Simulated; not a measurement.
# How long does r²SCAN take for Ti2Cl?

The system is a crystal of composition Ti2Cl. A run at the r²SCAN level (6 atoms, 12×12×4 k mesh) needed 61 s, on 1 thread of an Intel Xeon at 2.5 GHz (Skylake/Cascade Lake). Every run below took under five minutes.

Cell: 6 atoms, space group P-3m1, edges of 3.107, 3.107 and 14.363 Å, angles of 90°, 90° and 120°, 20.02 Å³ per atom. Single points with forces and stress, computed with an electronic-structure code. Settings: a 12×12×4 k mesh; no spin polarisation. Each run used 1 thread of an Intel Xeon at 2.5 GHz (Skylake/Cascade Lake).

| Method | Basis | Gap (eV) | Pressure (GPa) | Largest force (eV/Å) | Wall time | Notes |
| --- | --- | --- | --- | --- | --- | --- |
| PBE | PAW, 420 eV | none | 0.0 | 0.003 | 3.0 min | also bands on a path, DOS, Bader charges, populations and fields on a grid |
| r²SCAN | PAW, 500 eV | none | −0.7 | 0.091 | 61 s |  |

No ratio is drawn from the two times, since the runs differ in settings.

The r²SCAN run was launched with `dft run input.yaml --threads 1 --pin off --max-ram 2560MiB --backend cpu --events-out ev --progress --plain --runs-dir out`.

Times are wall-clock times, each measured once on a shared host, where other jobs can slow it. The program was a development build of December 2026, and later builds may differ in speed. Results belong to these settings; their convergence is not shown here.
